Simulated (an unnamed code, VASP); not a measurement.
# NaH16O8Br at 2 levels of theory: results, times and hardware

The system is a disordered cell of composition NaH16O8Br. A run at the r²SCAN-D3(BJ) level (26 atoms, 1×1×1 k mesh) needed 3.8 min in VASP, with 1 MPI rank on an Intel Xeon Platinum 8259CL (Cascade Lake).

Starting cell: 26 atoms, edges of 6.573 Å, angles of 90°, 10.92 Å³ per atom. Relaxation of the atoms, computed with the unnamed code. Settings: plane waves to 420 eV with PAW; a 1×1×1 k mesh; no spin polarisation; PBEsol. Result: gap 3.89 eV.

Another structure of this composition: 26 atoms, edges of 7.174 Å, angles of 90°, 14.20 Å³ per atom. Single point with forces and stress, run with VASP 6.6.1. Settings: plane waves to 580 eV with PAW (Br, H, Na_pv, O); a 1×1×1 k mesh; no spin polarisation. r²SCAN-D3(BJ) took 3.8 min with 1 MPI rank on an Intel Xeon Platinum 8259CL (Cascade Lake). Result: pressure 0.0 GPa, largest force 3.992 eV/Å.

The forces show that the atoms are well away from equilibrium. The time of r²SCAN-D3(BJ) includes a first step with PBE, which took 55 s.

Each step of the r²SCAN-D3(BJ) run was launched with `mpirun -np 1 vasp_gam > vasp.out`.

Times are wall-clock times, each measured once on a host shared with other jobs, which makes it rough. Gaps lie between the cell's highest filled and lowest empty level on the k mesh. The 1×1×1 mesh is coarse, and a denser one would cost more. The results hold for the settings shown, and need not be converged.
